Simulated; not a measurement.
The cost of calculations on ScSiS

The system is a crystal of composition ScSiS. A run at the r²SCAN level (6 atoms, 10×10×4 k mesh) finished in 7.6 s, on 1 thread of an AMD EPYC 9R45 (Zen 5). Every run below took under a minute.

Cell: 6 atoms, space group P4/nmm, edges of 3.529, 3.529 and 8.366 Å, angles of 90°, 17.37 Å³ per atom. Single points with forces and stress, computed with an electronic-structure code. Settings: a 10×10×4 k mesh; no spin polarisation. Each run used 1 thread of an AMD EPYC 9R45 (Zen 5).

Method  Basis        Gap (eV)  Pressure (GPa)  Largest force (eV/Å)  Wall time  Notes
PBE     PAW, 420 eV  none      0.0             0.001                 31 s       also bands on a path, DOS, Bader charges, populations and fields on a grid
r²SCAN  PAW, 500 eV  none      −0.2            0.066                 7.6 s

No ratio is drawn from the two times, since the runs differ in settings.

The r²SCAN run was launched with:
    dft run input.yaml --threads 1 --pin off --max-ram 2560MiB --backend cpu --events-out ev --progress --plain --runs-dir out

Times are wall-clock times, each measured once on a host shared with other jobs, which makes it rough. The program was a development build of December 2026, and later builds may differ in speed. Results belong to these settings; their convergence is not shown here.
